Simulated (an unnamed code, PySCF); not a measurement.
# C6H12: results and run times by method

C6H12 (SMILES CC=CCCC) has 18 atoms, and is taken here as neutral and with spin multiplicity 1. A run at the CCSD(T)/def2-TZVPP level (354 basis functions) took 20 s in the unnamed code, on one NVIDIA H100 GPU and 2 threads of an AMD EPYC 7R13 (Zen 3).

Neighbour distances: C–C 1.33 to 1.53 Å, C–H 1.09 to 1.10 Å. Single points, computed with the unnamed code. Each run used one NVIDIA H100 GPU and 2 threads of an AMD EPYC 7R13 (Zen 3).

| Method | Basis | Energy (hartree) | Correlation energy (hartree) | HOMO–LUMO gap (eV) | Dipole (D) | Wall time | Notes |
| --- | --- | --- | --- | --- | --- | --- | --- |
| LDA | def2-TZVPP (354 functions) | −233.68312 | – | 5.33 | – | 4.0 s |  |
| BLYP-D4 | def2-TZVPP (354 functions) | −235.82198 | – | 5.38 | – | 6.0 s |  |
| B97M-V | def2-TZVPP (354 functions) | −235.94486 | – | 5.90 | – | 8.5 s |  |
| r²SCAN-D4 | def2-TZVPP (354 functions) | −235.78581 | – | 5.83 | 0.03 | 7.5 s | also forces |
| HSE06-D4 | def2-TZVPP (354 functions) | −235.63373 | – | 6.75 | – | 7.5 s |  |
| PBE0-D4 | def2-TZVPP (354 functions) | −235.64973 | – | 7.53 | – | 6.5 s |  |
| ωB97X-V | def2-TZVPP (354 functions) | −235.86894 | – | 12.02 | – | 6.5 s |  |
| PBE-QIDH | def2-TZVPP (354 functions) | −235.60728 | – | – | – | 5.5 s | 6 frozen orbitals |
| MP2 | def2-QZVPP (702 functions) | −235.37477 | −1.09565 | – | – | 9.5 s | 6 frozen orbitals |
| RPA@PBE | def2-TZVPP (354 functions) | −235.95201 | −1.73881 | – | – | 8.0 s | 6 frozen orbitals |
| CCSD(T) | def2-TZVPP (354 functions) | −235.40840 | −1.14023 | – | – | 20 s | 6 frozen orbitals |

No ratio to LDA/def2-TZVPP is drawn for the higher levels, because of different settings or a GPU on a shared host.

Another geometry was used too. Neighbour distances: C–C 1.32 to 1.53 Å, C–H 1.08 to 1.09 Å. Single points, computed with PySCF 2.14.0. Settings: 6-31G* (108 functions). Each one ran with 1 thread of an Intel Xeon at 2.7 GHz.

| Method | Energy (hartree) | Correlation energy (hartree) | HOMO–LUMO gap (eV) | Dipole (D) | Notes |
| --- | --- | --- | --- | --- | --- |
| PBE | −235.49495 | – | 5.66 | 0.09 |  |
| r²SCAN | −235.67900 | – | 6.07 | 0.09 |  |
| B3LYP | −235.84770 | – | 7.43 | 0.09 |  |
| B2PLYP | −235.52878 | – | – | – | 6 frozen orbitals |
| CCSD(T) | −235.04777 | −0.87076 | – | – | 6 frozen orbitals |

The CCSD(T)/def2-TZVPP run was launched with `dft run in.yaml --threads 2 --pin off --events-out ev --progress --plain --max-ram 32768MiB --backend cuda --devices 0, --max-vram 18GiB`.

Each time is the wall time of a single run on a host shared with other jobs, which makes it rough. Other jobs may have used the GPU too. The times of the unnamed code are those of a development build of December 2026. Unless noted, its times include a search for a lower state from other starts. Results belong to these settings; their convergence is not shown here.
